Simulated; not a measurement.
How long does CCSD(T) take for NaBH2?

NaBH2 has 4 atoms, and is taken here as neutral and with spin multiplicity 3, which need not be its ground state. A run at the CCSD(T)/def2-QZVPP level (175 basis functions) took 26 s, on 4 threads of an Arm Neoverse V2.

Neighbour distances: Na–B 2.46 Å, B–H 1.20 Å. The geometry need not be a minimum. Single points, run with an electronic-structure code.

Method          Basis                       Energy (hartree)  Correlation energy (hartree)  Wall time  Hardware                    Notes
LDA             6-31G (26 functions)        −187.04271        –                             0.54 s     1 thread, Arm Neoverse V1   unrestricted
PBE             6-31G (26 functions)        −188.04642        –                             0.90 s     1 thread, Arm Neoverse V1   unrestricted
r²SCAN          6-31G (26 functions)        −188.16363        –                             2.2 s      1 thread, Arm Neoverse V1   unrestricted
HF              6-31G (26 functions)        −187.57936        –                             0.21 s     1 thread, Arm Neoverse V1   unrestricted
B3LYP           6-31G (26 functions)        −188.22964        –                             1.4 s      1 thread, Arm Neoverse V1   unrestricted
PBE0            6-31G (26 functions)        −188.06834        –                             1.3 s      1 thread, Arm Neoverse V1   unrestricted
ωB97M-V         6-31G (26 functions)        −188.16008        –                             7.5 s      1 thread, Arm Neoverse V1   unrestricted
B2PLYP          6-31G (26 functions)        −188.03698        –                             1.6 s      1 thread, Arm Neoverse V1   6 frozen orbitals; unrestricted
MP2             6-31G* (38 functions)       −187.65958        −0.07130                      0.54 s     1 thread, Arm Neoverse V1   6 frozen orbitals; restricted open-shell; also forces
RPA@PBE         6-31G (26 functions)        −187.69506        −0.12522                      1.7 s      1 thread, Arm Neoverse V1   6 frozen orbitals; unrestricted
SC-NEVPT2(4,4)  6-31G (26 functions)        −187.62945        –                             0.45 s     1 thread, Arm Neoverse V1   frozen core; restricted open-shell
CCSD(T)         6-31G (26 functions)        −187.64578        −0.06642                      0.66 s     1 thread, Arm Neoverse V1   6 frozen orbitals; unrestricted
CCSD(T)         def2-QZVPP (175 functions)  −187.75371        −0.13030                      26 s       4 threads, Arm Neoverse V2  6 frozen orbitals; unrestricted
CCSDT(Q)        6-31G (26 functions)        −187.64626        −0.06689                      2.4 s      1 thread, Arm Neoverse V1   6 frozen orbitals; unrestricted
CCSDTQ          6-31G (26 functions)        −187.64626        −0.06689                      12 s       1 thread, Arm Neoverse V1   6 frozen orbitals; unrestricted
full CI         6-31G (26 functions)        −187.64623        –                             2.8 s      1 thread, Arm Neoverse V1   6 frozen orbitals; restricted open-shell

No ratio to PBE/6-31G is drawn for the higher levels, because of different hardware or settings or searches for a lower state. CCSDTQ/6-31G lies 0.48 millihartree below CCSD(T)/6-31G.

The CCSD(T)/def2-QZVPP run was launched with:
    dft run in.yaml --threads 4 --pin off --events-out ev --progress --plain --max-ram 9574MiB

Each time is the wall time of a single run on a shared host, where other jobs can slow it. The program was a development build of December 2026, and later builds may differ in speed. Unless noted, its times include a search for a lower state from other starts. The results hold for the settings shown, and need not be converged.
